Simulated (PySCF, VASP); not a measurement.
# How long does G₀W₀@PBE0 take for CuNH2?

The system is CuNH2 in a periodic box. A run at the G₀W₀@PBE0 level (4 atoms, 1×1×1 k mesh) took 29 s in PySCF, on 2 threads of an Intel Xeon at 2.7 GHz, building on an earlier run.

Cell: 4 atoms, edges of 12.000, 11.000 and 11.000 Å, angles of 90°. Single points, run with PySCF 2.14.0. Settings: Gaussian basis pob-tzvp-rev2 (all-electron); a 1×1×1 k mesh; no spin polarisation; integrals read from an earlier run. Each one ran with 2 threads of an Intel Xeon at 2.7 GHz.

| Method | Gap (eV) | Correlation energy (eV/atom) | Wall time | Notes |
| --- | --- | --- | --- | --- |
| RPA@PBE | – | −7.454 | 27 s | 6 frozen bands; time includes a second solve with a finite-size correction |
| G₀W₀@PBE0 | 10.09 | – | 29 s | 6 frozen bands |

No cost ratio is given, because of a start from an earlier run. The 10.09 eV of G₀W₀@PBE0 is a quasiparticle gap; its starting point has 5.25 eV.

The cell is the same as above. Single point with forces, stress and fields on a grid, run with VASP 6.6.1. Settings: plane waves to 520 eV with PAW (Cu, H, N); a 1×1×1 k mesh; no spin polarisation. PBE result: gap 1.83 eV, largest force 0.669 eV/Å.

The forces show that the atoms are well away from equilibrium. A busy host probably lengthened the run of PBE.

The G₀W₀@PBE0 run was launched with `OMP_NUM_THREADS=2 python -u run.py > log`.

Each time is the wall time of a single run on a shared host, where other jobs can slow it. Gaps lie between the cell's highest filled and lowest empty level on the k mesh. Results belong to these settings; their convergence is not shown here.
